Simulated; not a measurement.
# The cost of calculations on Zr5

Zr5 has 5 atoms, and is taken here with a charge of −1 and with spin multiplicity 4, which need not be its ground state. A run at the MP2/def2-TZVPD level (200 basis functions) finished in 48 s, on 4 threads of an Arm Neoverse V2, building on an earlier run. Every run below took under five minutes.

Neighbour distances: Zr–Zr 2.73 to 2.90 Å. Single points, run with an electronic-structure code. Settings: unrestricted; no search from other starts. Each run used 4 threads of an Arm Neoverse V2.

| Method | Basis | Energy (hartree) | Correlation energy (hartree) | Wall time | Notes |
| --- | --- | --- | --- | --- | --- |
| LDA | def2-TZVPD (200 functions) | −234.63233 | – | 16 s | core potential; started from an earlier run |
| PBE-D4 | def2-TZVPD (200 functions) | −235.20769 | – | 33 s | core potential; started from an earlier run |
| r²SCAN-D4 | def2-TZVPD (200 functions) | −235.18580 | – | 1.7 min | core potential; started from an earlier run |
| HF | STO-3G (135 functions) | −17515.63163 | – | 83 s |  |
| CAM-B3LYP-D4 | def2-TZVPD (200 functions) | −234.73253 | – | 56 s | core potential; started from an earlier run |
| PBE0-D4 | def2-TZVPD (200 functions) | −235.00517 | – | 44 s | core potential; started from an earlier run |
| MP2 | def2-TZVPD (200 functions) | −233.80723 | −1.49043 | 48 s | no frozen orbitals; core potential; started from an earlier run |

No ratio to PBE-D4/def2-TZVPD is drawn for the higher levels, because of a start from an earlier run. The highest filled level lies above zero in at least one run, where the extra charge is then held only by the finite basis. ⟨S²⟩ of the unrestricted determinant reaches 9.59, against 3.75 for a pure spin state.

The MP2/def2-TZVPD run was launched with `dft run in.yaml --threads 4 --pin off --events-out ev --progress --plain --max-ram 4787MiB`.

Times are wall-clock times, each measured once on a host shared with other jobs, which makes it rough. The times of the program are those of a development build of December 2026. Results belong to these settings; their convergence is not shown here.
